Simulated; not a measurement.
# CH2Ge3: results and run times by method

CH2Ge3 (SMILES [Ge-2]=[C]1[Ge]#[Ge]1.[H+].[H+]) has 6 atoms, and is taken here as neutral and with spin multiplicity 1. A run at the r²SCAN-D4/def2-SVP level (120 basis functions) took 2.2 s, on 2 threads of an Arm Neoverse V2. Every run below took under ten seconds.

Neighbour distances: Ge–Ge 2.62 Å, Ge–C 1.79 to 1.98 Å. No bond of normal length joins CGe3, H and H, which come within 2.01 Å. Single points, run with an electronic-structure code. Each run used 2 threads of an Arm Neoverse V2.

| Method | Basis | Energy (hartree) | Wall time | Notes |
| --- | --- | --- | --- | --- |
| r²SCAN-D4 | def2-SVP (120 functions) | −6269.37779 | 2.2 s | no search from other starts |
| HF | STO-3G (61 functions) | −6193.58484 | 0.40 s |  |

No ratio is drawn from the two times, since the runs differ in settings.

The r²SCAN-D4/def2-SVP run was launched with `dft run input.yaml --threads 2 --pin off --max-ram 4350MiB --events-out events.jsonl --progress --plain --runs-dir runs`.

Each time is the wall time of a single run on a host shared with other jobs, which makes it rough. The times of the program are those of a development build of December 2026. Unless noted, its times include a search for a lower state from other starts. The results hold for the settings shown, and need not be converged.
